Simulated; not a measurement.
# Sc3Ga13N16 at 2 levels of theory: results, times and hardware

The system is a periodic cell of composition Sc3Ga13N16. A run at the r²SCAN level (96 atoms, 1×1×1 shifted k mesh) took 26 s, on one NVIDIA H100 GPU and 4 threads of an AMD EPYC 7R13 (Zen 3). Every run below took under a minute.

Cell: 96 atoms, space group P1, edges of 9.722, 11.245 and 10.425 Å, angles of 90°, 11.87 Å³ per atom. Single point with forces, populations, fields on a grid and analysis of states, run with an electronic-structure code. Settings: plane waves to 500 eV with PAW; a 1×1×1 shifted k mesh; no spin polarisation; symmetry off. r²SCAN took 26 s on one NVIDIA H100 GPU and 4 threads of an AMD EPYC 7R13 (Zen 3). Result: gap 3.66 eV, largest force 0.171 eV/Å.

Starting cell: 96 atoms, space group P1, edges of 9.838, 11.360 and 10.093 Å, angles of 90°, 11.75 Å³ per atom. Relaxation of the atoms and part of the cell, run with an electronic-structure code. Further output: populations. Settings: plane waves to 420 eV with PAW; a 1×1×1 shifted k mesh; no spin polarisation; symmetry off. PBEsol took 57 s on one NVIDIA H100 GPU and 4 threads of an AMD EPYC 7R13 (Zen 3). Result: relaxed volume 11.87 Å³/atom, gap 3.19 eV.

The r²SCAN run was launched with `dft run in.yaml --threads 4 --pin off --max-ram 61750MiB --runs-dir r --events-out ev --progress --plain --backend cuda --devices 0, --max-vram 37GiB`.

Times are wall-clock times, each measured once on a host shared with other jobs, which makes it rough. Other jobs may have used the GPU too. The program was a development build of December 2026, and later builds may differ in speed. Gaps are read on the k mesh, which can miss the band edges. The results hold for the settings shown, and need not be converged.
